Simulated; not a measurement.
# How long does HSE06 take for Mo18CS35?

The system is a supercell of composition Mo18CS35 with a charge of −2 per cell. A run at the HSE06 level (54 atoms, 1×1×1 shifted k mesh) needed 3.3 min, on 8 threads of an Arm Neoverse V2, building on an earlier run. Every run below took under five minutes.

Cell: 54 atoms, edges of 9.367, 9.367 and 12.083 Å, angles of 90°, 90° and 120°, 17.00 Å³ per atom. Single points with forces, computed with an electronic-structure code. Settings: a 1×1×1 shifted k mesh; no spin polarisation. Hardware for each run: 8 threads of an Arm Neoverse V2.

| Method | Basis | Gap (eV) | Largest force (eV/Å) | Wall time | Notes |
| --- | --- | --- | --- | --- | --- |
| PBE | PAW (an earlier set), 550 eV | 0.42 | 0.009 | 18 s |  |
| r²SCAN | PAW (an earlier set), 500 eV | 0.47 | 0.234 | 20 s |  |
| HSE06 | PAW (an earlier set), 420 eV | – | 0.609 | 3.3 min | started from an earlier run; also populations and analysis of states |

No ratio to PBE is drawn for r²SCAN or HSE06, since the runs differ in settings. At one k point in this cell, the results of HSE06 may be off.

The HSE06 run was launched with `dft run input.yaml --threads 8 --pin off --max-ram 18841MiB --backend cpu --events-out ev --progress --plain --runs-dir out`.

Times are wall-clock times, each measured once on a shared host, where other jobs can slow it. The program was a development build of December 2026, and later builds may differ in speed. Gaps lie between the cell's highest filled and lowest empty level on the k mesh. The 1×1×1 mesh is coarse, and a denser one would cost more. Results belong to these settings; their convergence is not shown here.
